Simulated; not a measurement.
# Timings for Sb2O4: PBE, RPA@PBE and more

Sb2O4 has 6 atoms, and is taken here with a charge of −1 and with spin multiplicity 2. A run at the RPA@PBE/def2-TZVPD level (272 basis functions) took 18 s, on 4 threads of an AMD EPYC 7B13 (Zen 3), building on an earlier run.

Neighbour distances: Sb–Sb 3.11 Å, Sb–O 1.89 to 2.15 Å, O–O 1.45 Å. Single points, run with an electronic-structure code. Settings: def2-TZVPD (272 functions); unrestricted; no search from other starts; core potential; started from an earlier run. Each one ran with 4 threads of an AMD EPYC 7B13 (Zen 3).

| Method | Energy (hartree) | Correlation energy (hartree) | Wall time | Notes |
| --- | --- | --- | --- | --- |
| PBE-D4 | −781.26705 | – | 5.5 s | also forces |
| r²SCAN-D4 | −781.58729 | – | 13 s |  |
| PBE0-D4 | −781.21804 | – | 14 s |  |
| r²SCANh-D4 | −781.52398 | – | 17 s |  |
| ωB97M-V | −781.36460 | – | 30 s |  |
| B2PLYP | −780.93994 | – | 17 s | 12 frozen orbitals |
| MP2 | −779.62274 | −1.63593 | 32 s | 12 frozen orbitals |
| RPA@PBE | −780.28436 | −2.44021 | 18 s | 12 frozen orbitals |

No ratio to PBE-D4 is drawn for the higher levels, since the runs differ in settings. ⟨S²⟩ of the unrestricted determinant reaches 1.28, against 0.75 for a pure spin state.

The RPA@PBE run was launched with `dft run in.yaml --threads 4 --pin off --events-out ev --progress --plain --max-ram 4787MiB`.

Times are wall-clock times, each measured once on a shared host, where other jobs can slow it. The program was a development build of December 2026, and later builds may differ in speed. Results belong to these settings; their convergence is not shown here.
